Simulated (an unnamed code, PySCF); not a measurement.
# The cost of calculations on C4H7N

C4H7N (SMILES C1=NCCC1) has 12 atoms, and is taken here as neutral and with spin multiplicity 1. A run at the CCSD(T)/def2-TZVPP level (253 basis functions) needed 2.1 min in the unnamed code, on 4 threads of an Arm Neoverse V2.

Neighbour distances: C–N 1.26 to 1.46 Å, C–C 1.50 to 1.54 Å, C–H 1.09 to 1.10 Å. Single points, computed with the unnamed code. Each run used 4 threads of an Arm Neoverse V2.

| Method | Basis | Energy (hartree) | Correlation energy (hartree) | HOMO–LUMO gap (eV) | Dipole (D) | Wall time | Notes |
| --- | --- | --- | --- | --- | --- | --- | --- |
| LDA | def2-TZVPP (253 functions) | −209.53706 | – | 4.75 | – | 1.1 s |  |
| BLYP-D4 | def2-TZVPP (253 functions) | −211.36906 | – | 4.88 | – | 1.8 s |  |
| B97M-V | def2-TZVPP (253 functions) | −211.44573 | – | 5.70 | – | 8.0 s |  |
| r²SCAN-D4 | def2-TZVPP (253 functions) | −211.32288 | – | 5.41 | 2.17 | 4.3 s | also forces |
| HSE06-D4 | def2-TZVPP (253 functions) | −211.18991 | – | 6.72 | – | 2.5 s |  |
| LC-ωPBE | def2-TZVPP (253 functions) | −211.31314 | – | 12.75 | – | 2.2 s |  |
| PBE0-D4 | def2-TZVPP (253 functions) | −211.20276 | – | 7.52 | – | 2.3 s |  |
| PBE-QIDH | def2-TZVPP (253 functions) | −211.16378 | – | – | – | 5.0 s | 5 frozen orbitals |
| MP2 | def2-QZVPP (495 functions) | −210.98552 | −0.91957 | – | – | 22 s | 5 frozen orbitals |
| RPA@PBE | def2-TZVPP (253 functions) | −211.41748 | −1.40906 | – | – | 5.0 s | 5 frozen orbitals |
| CCSD(T) | def2-TZVPP (253 functions) | −210.99785 | −0.94142 | – | – | 2.1 min | 5 frozen orbitals |

On like hardware and at like settings, PBE-QIDH/def2-TZVPP took about 4.6 times as long as LDA/def2-TZVPP, RPA@PBE/def2-TZVPP about 4.5 times and CCSD(T)/def2-TZVPP about 120 times. No ratio to LDA/def2-TZVPP is drawn for r²SCAN-D4/def2-TZVPP or MP2/def2-QZVPP, since the runs differ in settings.

Another geometry was used too. Neighbour distances: C–N 1.26 to 1.44 Å, C–C 1.50 to 1.55 Å, C–H 1.08 to 1.09 Å. Single points, run with PySCF 2.14.0. Settings: cc-pVDZ (105 functions). Each run used 1 thread of an Arm Neoverse V2.

| Method | Energy (hartree) | Correlation energy (hartree) | HOMO–LUMO gap (eV) | Dipole (D) | Notes |
| --- | --- | --- | --- | --- | --- |
| PBE | −211.09749 | – | 4.93 | 1.78 |  |
| r²SCAN | −211.25263 | – | 5.48 | 1.87 |  |
| B3LYP | −211.37764 | – | 7.13 | 1.85 |  |
| CCSD(T) | −210.77666 | −0.78341 | – | – | 5 frozen orbitals |

The CCSD(T)/def2-TZVPP run was launched with `dft run in.yaml --threads 4 --pin off --events-out ev --progress --plain --max-ram 10444MiB`.

Each time is the wall time of a single run on a shared host, where other jobs can slow it. The unnamed code was a development build of December 2026, and later builds may differ in speed. Unless noted, its times include a search for a lower state from other starts. The results hold for the settings shown, and need not be converged.
